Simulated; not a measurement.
# Timings for KSi54: PBE, HSE06 and more

The system is a supercell of composition KSi54 with a charge of +1 per cell. A run at the HSE06 level (55 atoms, 1×1×1 shifted k mesh) took 7.4 s, on one NVIDIA H100 GPU and 4 threads of an AMD EPYC 7R13 (Zen 3). Every run below took under ten seconds.

Cell: 55 atoms, edges of 11.603 Å, angles of 60°, 20.08 Å³ per atom. Single points with forces, computed with an electronic-structure code. Settings: no spin polarisation. Hardware for each run: one NVIDIA H100 GPU and 4 threads of an AMD EPYC 7R13 (Zen 3).

| Method | Basis | k mesh | Gap (eV) | Largest force (eV/Å) | Wall time |
| --- | --- | --- | --- | --- | --- |
| PBE | PAW (an earlier set), 420 eV | 2×2×2 shifted | 0.93 | 0.172 | 1.8 s |
| r²SCAN | PAW (an earlier set), 500 eV | 1×1×1 shifted | 1.17 | 0.071 | 2.0 s |
| HSE06 | PAW (an earlier set), 420 eV | 1×1×1 shifted | – | 0.071 | 7.4 s |

No ratio to PBE is drawn for r²SCAN or HSE06, since the runs differ in settings. At one k point in this cell, the results of HSE06 may be off.

Times are wall-clock times, each measured once on a host shared with other jobs, which makes it rough. Other jobs may have used the GPU too. The times of the program are those of a development build of December 2026. Gaps lie between the cell's highest filled and lowest empty level on the k mesh. The results hold for the settings shown, and need not be converged.
